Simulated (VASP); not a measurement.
# What LDA and r²SCAN cost for Rh2NiS4

The system is a crystal of composition Rh2NiS4. A run at the r²SCAN level (14 atoms, 6×6×6 k mesh) finished in 46 min in VASP, with 1 MPI rank on an Intel Xeon (Emerald Rapids).

Cell: 14 atoms, space group Fd-3m, edges of 6.884 Å, angles of 60°, 16.48 Å³ per atom. Single points with forces, stress, populations and field gradients, computed with VASP 6.6.1. Settings: a 6×6×6 k mesh; spin-polarised.
- LDA+U (plane waves to 520 eV with PAW (Ni, Rh_pv, S); U = 6.2 eV on Ni): 12 min with 4 MPI ranks on an Intel Xeon Platinum 8375C (Ice Lake); no gap, pressure −11.1 GPa, largest force 0.041 eV/Å, net moment 0.00 μB
- PBEsol+U (plane waves to 520 eV with PAW (Ni, Rh_pv, S); U = 6.2 eV on Ni): 15 min with 4 MPI ranks on an Intel Xeon Platinum 8375C (Ice Lake); no gap, pressure −7.1 GPa, largest force 0.136 eV/Å, net moment 1.61 μB
- r²SCAN (plane waves to 580 eV with PAW (Ni, Rh_pv, S)): 46 min with 1 MPI rank on an Intel Xeon (Emerald Rapids); no gap, pressure −2.8 GPa, largest force 0.033 eV/Å, net moment 0.00 μB

No ratio to LDA+U is drawn for r²SCAN, since the runs differ in hardware and settings. The time of r²SCAN includes a first step with PBE, which took 14 min.

The starting cell is the same as above. Relaxation of cell and atoms, computed with VASP 6.6.1. Settings: plane waves to 600 eV with PAW (Ni, Rh_pv, S); a 6×6×6 k mesh; no spin polarisation. r²SCAN took 27 min with 4 MPI ranks on an Intel Xeon 6975P-C (Granite Rapids). Result: relaxed volume 16.12 Å³/atom, no gap.

The time of r²SCAN includes a first step with PBE, which took 95 s.

Each step of the r²SCAN (single point) run was launched with `mpirun -np 1 vasp_std > vasp.out`.

Each time is the wall time of a single run on a shared host, where other jobs can slow it. Some runs may not have reached the lowest state. Results belong to these settings; their convergence is not shown here.
